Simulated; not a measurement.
# How long does RPA@PBE take for TiGe?

TiGe has 2 atoms, and is taken here with a charge of +1 and with spin multiplicity 4, which need not be its ground state. A run at the RPA@PBE/def2-TZVPP level (112 basis functions) finished in 13 s, on one NVIDIA H100 GPU and 2 threads of an AMD EPYC 7R13 (Zen 3). Every run below took under a minute.

Neighbour distances: Ti–Ge 2.48 Å. Single points, run with an electronic-structure code. Settings: unrestricted.

| Method | Basis | Energy (hartree) | Correlation energy (hartree) | Wall time | Hardware | Notes |
| --- | --- | --- | --- | --- | --- | --- |
| PBE | def2-SVP (63 functions) | −2925.19997 | – | 20 s | 1 thread, AMD EPYC 7R13 (Zen 3) |  |
| r²SCAN | def2-SVP (63 functions) | −2925.69623 | – | 53 s | 1 thread, AMD EPYC 7R13 (Zen 3) |  |
| HF | def2-SVP (63 functions) | −2923.14642 | – | 24 s | 1 thread, AMD EPYC 7R13 (Zen 3) |  |
| B3LYP | def2-SVP (63 functions) | −2925.79345 | – | 10 s | 1 thread, AMD EPYC 7R13 (Zen 3) |  |
| PBE0 | def2-SVP (63 functions) | −2925.26778 | – | 7.5 s | 1 thread, AMD EPYC 7R13 (Zen 3) |  |
| ωB97M-V | def2-SVP (63 functions) | −2925.55925 | – | 52 s | 1 thread, AMD EPYC 7R13 (Zen 3) |  |
| B2PLYP | def2-SVP (63 functions) | −2925.05389 | – | 58 s | 1 thread, AMD EPYC 7R13 (Zen 3) | 23 frozen orbitals |
| RPA@PBE | def2-SVP (63 functions) | −2923.33051 | −0.27814 | 21 s | 1 thread, AMD EPYC 7R13 (Zen 3) | 23 frozen orbitals |
| RPA@PBE | def2-TZVPP (112 functions) | −2923.74531 | −0.32918 | 13 s | 1 × NVIDIA H100 + 2 threads, AMD EPYC 7R13 (Zen 3) | 23 frozen orbitals |

No ratio to PBE/def2-SVP is drawn for the higher levels, because of different hardware or settings or searches for a lower state. ⟨S²⟩ of the unrestricted determinant reaches 4.56, against 3.75 for a pure spin state.

The RPA@PBE/def2-TZVPP run was launched with `dft run in.yaml --threads 2 --pin off --events-out ev --progress --plain --max-ram 16896MiB --backend cuda --devices 0, --max-vram 18GiB`.

Each time is the wall time of a single run on a host shared with other jobs, which makes it rough. Other jobs may have used the GPU too. The program was a development build of December 2026, and later builds may differ in speed. Unless noted, its times include a search for a lower state from other starts. The results hold for the settings shown, and need not be converged.
